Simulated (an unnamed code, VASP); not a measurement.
# Cd2SeS at 8 levels of theory: results, times and hardware

The system is a crystal of composition Cd2SeS. A run at the G₀W₀@PBE level (4 atoms, 6×6×2 k mesh) took 17 s in the unnamed code, on one NVIDIA H100 GPU and 2 threads of an AMD EPYC 7R13 (Zen 3).

Cell: 4 atoms, space group P3m1, edges of 4.298, 4.298 and 7.008 Å, angles of 90°, 90° and 120°, 28.02 Å³ per atom. Single points, computed with the unnamed code. Settings: no spin polarisation.

| Method | Basis | k mesh | Gap (eV) | Pressure (GPa) | Largest force (eV/Å) | Wall time | Hardware | Notes |
| --- | --- | --- | --- | --- | --- | --- | --- | --- |
| PBE | PAW, 420 eV | 6×6×4 | 0.68 | −0.3 | 0.041 | 8.4 s | 1 thread, Arm Neoverse V2 | also forces and stress |
| r²SCAN | PAW, 500 eV | 6×6×4 | 1.15 | −1.7 | 0.025 | 11 s | 1 thread, Intel Xeon 6975P-C (Granite Rapids) | also forces and stress |
| HSE06 | PAW, 420 eV | 6×6×4 | 1.62 | −1.5 | 0.022 | 2.0 min | 1 × NVIDIA H100 + 2 threads, AMD EPYC 7R13 (Zen 3) | also forces, stress, bands on a path and fields on a grid |
| PBE0 | PAW, 420 eV | 6×6×4 | 2.24 | −1.6 | 0.022 | 1.9 min | 1 × NVIDIA H100 + 2 threads, AMD EPYC 7R13 (Zen 3) | also forces, stress and bands on a path |
| G₀W₀@HSE06 | PAW, 420 eV | 6×6×2 | 1.96 | – | – | 38 s | 1 × NVIDIA H100 + 2 threads, AMD EPYC 7R13 (Zen 3) | 334 empty bands; screening to 120 eV; contour deformation |
| G₀W₀@PBE | PAW, 420 eV | 6×6×2 | 1.32 | – | – | 17 s | 1 × NVIDIA H100 + 2 threads, AMD EPYC 7R13 (Zen 3) | 334 empty bands; screening to 120 eV; contour deformation |
| G₀W₀@PBEsol | PAW, 420 eV | 6×6×2 | 1.27 | – | – | 48 s | 1 × NVIDIA H100 + 2 threads, AMD EPYC 7R13 (Zen 3) | 830 empty bands; screening to 220 eV; contour deformation |

No ratio to PBE is drawn for the higher levels, since the runs differ in hardware and settings. From PBE to HSE06 the gap goes from 0.68 to 1.62 eV. The 1.96 eV of G₀W₀@HSE06 is a quasiparticle gap; its starting point has 1.62 eV.

The starting cell is the same as above. Relaxations of cell and atoms, run with the unnamed code. Settings: no spin polarisation.

| Method | Basis | k mesh | Relaxed volume (Å³/atom) | Gap (eV) | Wall time | Hardware |
| --- | --- | --- | --- | --- | --- | --- |
| PBE | PAW, 420 eV | 6×6×4 | 27.85 | 0.68 | 40 s | 1 thread, Arm Neoverse V2 |
| r²SCAN | PAW, 500 eV | 7×7×4 | 27.11 | 1.21 | 14 s | 2 threads, AMD EPYC 9R45 (Zen 5) |
| PBE0 | PAW, 420 eV | 4×4×2 | 27.18 | 2.36 | 41 s | 1 × NVIDIA H100 + 2 threads, AMD EPYC 7R13 (Zen 3) |

No ratio to PBE is drawn for r²SCAN or PBE0, since the runs differ in hardware and settings.

The cell is the same as at the start above. Single points, run with VASP 6.6.1. Settings: no spin polarisation.

| Method | Basis | k mesh | Gap (eV) | Pressure (GPa) | Largest force (eV/Å) | Hardware | Notes |
| --- | --- | --- | --- | --- | --- | --- | --- |
| PBE | PAW (Cd, S, Se), 520 eV | 6×6×4 | 0.68 | 0.0 | 0.043 | 1 MPI rank, Intel Xeon Platinum 8559C (Emerald Rapids) | also forces and stress |
| r²SCAN | PAW (Cd, S, Se), 550 eV | 6×6×4 | 1.14 | −1.5 | 0.023 | 1 MPI rank, AMD EPYC (Zen 5) | also forces, stress and fields on a grid |
| HSE06 | PAW (Cd, S, Se), 400 eV | 4×4×2 | 1.64 | −1.7 | 0.026 | 1 MPI rank, Intel Xeon Platinum 8488C (Sapphire Rapids) | also forces, stress and fields on a grid |
| G₀W₀@PBEsol | PAW (Cd_GW, S_GW, Se_GW), 500 eV | 4×4×2 | 1.26 | – | – | 4 MPI ranks, Intel Xeon Platinum 8488C (Sapphire Rapids) | 352 bands; screening to 120 eV; PRECFOCK = Fast |
| evGW₀@PBEsol | PAW (Cd_GW, S_GW, Se_GW), 500 eV | 4×4×2 | 1.46 | – | – | 4 MPI ranks, Intel Xeon Platinum 8488C (Sapphire Rapids) | 352 bands; screening to 120 eV; 4 iterations; PRECFOCK = Fast |

The 1.26 eV of G₀W₀@PBEsol is a quasiparticle gap; its starting point has 0.55 eV.

Each step of the evGW₀@PBEsol run was launched with `mpirun -np 4 vasp_std > vasp.out`.

Times are wall-clock times, each measured once on a host shared with other jobs, which makes it rough. Other jobs may have used the GPU too. The times of the unnamed code are those of a development build of December 2026. Gaps are read on the k mesh, which can miss the band edges. The results hold for the settings shown, and need not be converged.
